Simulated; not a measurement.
C2H2OSi: results and run times by method

C2H2OSi has 6 atoms, and is taken here with a charge of −1 and with spin multiplicity 2. A run at the r²SCAN-D4/def2-SVPD level (103 basis functions) took 2.9 s, on 2 threads of an Intel Xeon 6975P-C (Granite Rapids). Every run below took under ten seconds.

Neighbour distances: Si–C 1.76 Å, C–O 1.20 Å, C–H 1.09 Å. No bond of normal length joins CO and CH2Si, which come within 8.22 Å. Single points, computed with an electronic-structure code. Settings: unrestricted. Hardware for each run: 2 threads of an Intel Xeon 6975P-C (Granite Rapids).

Method     Basis                      Energy (hartree)  Wall time  Notes
r²SCAN-D4  def2-SVPD (103 functions)  −441.73431        2.9 s      no search from other starts
HF         STO-3G (26 functions)      −435.05279        0.16 s

No cost ratio is given, since the runs differ in settings. The highest filled level lies above zero in at least one run, where the extra charge is then held only by the finite basis. ⟨S²⟩ of the unrestricted determinant reaches 1.23, against 0.75 for a pure spin state.

The r²SCAN-D4/def2-SVPD run was launched with:
    dft run input.yaml --threads 2 --pin off --max-ram 4350MiB --events-out events.jsonl --progress --plain --runs-dir runs

Each time is the wall time of a single run on a shared host, where other jobs can slow it. The times of the program are those of a development build of December 2026. Unless noted, its times include a search for a lower state from other starts. Results belong to these settings; their convergence is not shown here.
